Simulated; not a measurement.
# The cost of calculations on C26H12F6S6

C26H12F6S6 (SMILES FC(F)(F)c1ccc(-c2ccc(-c3ccc(-c4ccc(-c5ccc(-c6ccc(C(F)(F)F)s6)s5)s4)s3)s2)s1) has 50 atoms, and is taken here as neutral and with spin multiplicity 1. A run at the PBE0-D4/def2-SVP level (616 basis functions) took 6.0 s, on one NVIDIA H100 GPU and 2 threads of an AMD EPYC 7R13 (Zen 3), building on an earlier run.

Neighbour distances: C–S 1.74 to 1.75 Å, C–F 1.35 to 1.36 Å, C–C 1.38 to 1.50 Å, C–H 1.10 Å. Single points, computed with an electronic-structure code. Settings: def2-SVP (616 functions); no search from other starts; density fitting; started from an earlier run. Each one ran with one NVIDIA H100 GPU and 2 threads of an AMD EPYC 7R13 (Zen 3).

| Method | Energy (hartree) | HOMO–LUMO gap (eV) | Dipole (D) | Wall time | Notes |
| --- | --- | --- | --- | --- | --- |
| PBE-D4 | −3981.60532 | 1.54 | – | 5.5 s |  |
| r²SCAN-D4 | −3983.37166 | 1.65 | – | 8.0 s |  |
| PBE0-D4 | −3981.82826 | 2.77 | 0.50 | 6.0 s | also forces |

No ratio to PBE-D4 is drawn for r²SCAN-D4 or PBE0-D4, because of different settings or a start from an earlier run.

The PBE0-D4 run was launched with `dft run in.yaml --threads 2 --pin off --events-out ev --progress --plain --max-ram 20480MiB --backend cuda --devices 0, --max-vram 18GiB`.

Each time is the wall time of a single run on a host shared with other jobs, which makes it rough. Other jobs may have used the GPU too. The program was a development build of December 2026, and later builds may differ in speed. The results hold for the settings shown, and need not be converged.
